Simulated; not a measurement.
# How long does CCSD(T) take for C2H6AlNS?

C2H6AlNS (SMILES CC(=S)[NH][AlH2]) has 11 atoms, and is taken here as neutral and with spin multiplicity 1. A run at the CCSD(T)/def2-TZVPP level (261 basis functions) needed 2.8 min, on 4 threads of an Arm Neoverse V1.

Neighbour distances include: C–S 1.64 Å, Al–N 1.81 Å, C–N 1.36 Å, C–C 1.50 Å. Single points, computed with an electronic-structure code. Hardware for each run: 4 threads of an Arm Neoverse V1.

| Method | Basis | Energy (hartree) | Correlation energy (hartree) | HOMO–LUMO gap (eV) | Dipole (D) | Wall time | Notes |
| --- | --- | --- | --- | --- | --- | --- | --- |
| PBE-D4 | def2-TZVPP (261 functions) | −774.81696 | – | 2.19 | 3.30 | 3.0 s | also forces |
| r²SCAN-D4 | def2-TZVPP (261 functions) | −775.16059 | – | 2.61 | 3.55 | 6.5 s | also forces |
| PBE0-D4 | def2-TZVPP (261 functions) | −774.88248 | – | 4.12 | – | 3.8 s |  |
| ωB97M-V | def2-TZVPP (261 functions) | −775.18996 | – | 7.99 | 3.65 | 14 s | also forces |
| ωB97X-V | def2-TZVPP (261 functions) | −775.14860 | – | 8.34 | – | 9.5 s |  |
| B2PLYP | def2-TZVPP (261 functions) | −774.93198 | – | – | – | 7.0 s | 13 frozen orbitals |
| MP2 | def2-QZVPP (491 functions) | −774.09718 | −0.84888 | – | – | 29 s | 13 frozen orbitals |
| CCSD(T) | def2-TZVPP (261 functions) | −774.09947 | −0.87596 | – | – | 2.8 min | 13 frozen orbitals |

With matching settings and hardware, r²SCAN-D4/def2-TZVPP took about 2.2 times as long as PBE-D4/def2-TZVPP, and ωB97M-V/def2-TZVPP about 4.7 times. No ratio to PBE-D4/def2-TZVPP is drawn for the other higher levels, since the runs differ in settings.

The CCSD(T)/def2-TZVPP run was launched with `dft run in.yaml --threads 4 --pin off --events-out ev --progress --plain --max-ram 10444MiB`.

Times are wall-clock times, each measured once on a host shared with other jobs, which makes it rough. The program was a development build of December 2026, and later builds may differ in speed. Unless noted, its times include a search for a lower state from other starts. The results hold for the settings shown, and need not be converged.
